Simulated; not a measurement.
# How long does HSE06 take for Si95C96Sb?

The system is a supercell of composition Si95C96Sb. A run at the HSE06 level (192 atoms, 1×1×1 shifted k mesh) needed 3.1 min, on one NVIDIA GB200 GPU and 8 threads of an Arm Neoverse V2.

Cell: 192 atoms, edges of 12.312, 15.994 and 10.076 Å, angles of 90°, 10.33 Å³ per atom. Single point with forces, populations and analysis of states, computed with an electronic-structure code. Settings: plane waves to 420 eV with PAW; a 1×1×1 shifted k mesh; spin-polarised; symmetry off. HSE06 took 3.1 min on one NVIDIA GB200 GPU and 8 threads of an Arm Neoverse V2. Result: largest force 0.146 eV/Å.

At one k point in this cell, the results of HSE06 may be off.

Starting cell: 192 atoms, edges of 12.312, 15.994 and 10.076 Å, angles of 90°, 10.33 Å³ per atom. Its atoms' positions may differ from those above. Relaxation of the atoms, run with an electronic-structure code. Further output: populations. Settings: plane waves to 420 eV with PAW; a 1×1×1 shifted k mesh; spin-polarised; symmetry off. PBEsol took 13 s on one NVIDIA GB200 GPU and 8 threads of an Arm Neoverse V2. Result: gap 0.02 eV, net moment 0.41 μB.

The HSE06 run was launched with `dft run in.yaml --threads 8 --pin off --max-ram 118750MiB --runs-dir r --events-out ev --progress --plain --backend cuda --devices 0, --max-vram 170GiB`.

Times are wall-clock times, each measured once on a shared host, where other jobs can slow it. Other jobs may have used the GPU too. The program was a development build of December 2026, and later builds may differ in speed. With spin, its times can include a search for a lower state. Gaps lie between the cell's highest filled and lowest empty level on the k mesh. Some runs may not have reached the lowest state. The results hold for the settings shown, and need not be converged.
